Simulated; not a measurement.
# LiCu4: results and run times by method

LiCu4 has 5 atoms, and is taken here with a charge of −1 and with spin multiplicity 1. A run at the CCSD(T)/def2-TZVPD level (209 basis functions) finished in 3.5 min, on 4 threads of an Arm Neoverse V2, building on an earlier run.

Neighbour distances: Cu–Cu 2.31 to 2.35 Å, Li–Cu 2.44 to 2.46 Å. Single points, computed with an electronic-structure code. Settings: def2-TZVPD (209 functions); no search from other starts; started from an earlier run. Hardware for each run: 4 threads of an Arm Neoverse V2.

| Method | Energy (hartree) | Correlation energy (hartree) | HOMO–LUMO gap (eV) | Wall time | Notes |
| --- | --- | --- | --- | --- | --- |
| PBE-D4 | −6568.78918 | – | 1.44 | 4.8 s | also forces |
| revPBE-D4 | −6569.38247 | – | 1.44 | 4.2 s |  |
| r²SCAN-D4 | −6569.69283 | – | 1.62 | 9.5 s |  |
| B3LYP-D4 | −6569.96833 | – | 2.21 | 8.0 s |  |
| PBE0-D4 | −6568.73883 | – | 2.38 | 9.0 s |  |
| ωB97M-V | −6569.34814 | – | 4.72 | 23 s |  |
| RPA@PBE | −6565.30515 | −2.32029 | – | 11 s | 36 frozen orbitals |
| CCSD(T) | −6564.88765 | −1.69345 | – | 3.5 min | 36 frozen orbitals |

No ratio to PBE-D4 is drawn for the higher levels, since the runs differ in settings. The highest filled level lies above zero in at least one run, where the extra charge is then held only by the finite basis.

The CCSD(T) run was launched with `dft run in.yaml --threads 4 --pin off --events-out ev --progress --plain --max-ram 4787MiB`.

Times are wall-clock times, each measured once on a shared host, where other jobs can slow it. The program was a development build of December 2026, and later builds may differ in speed. Results belong to these settings; their convergence is not shown here.
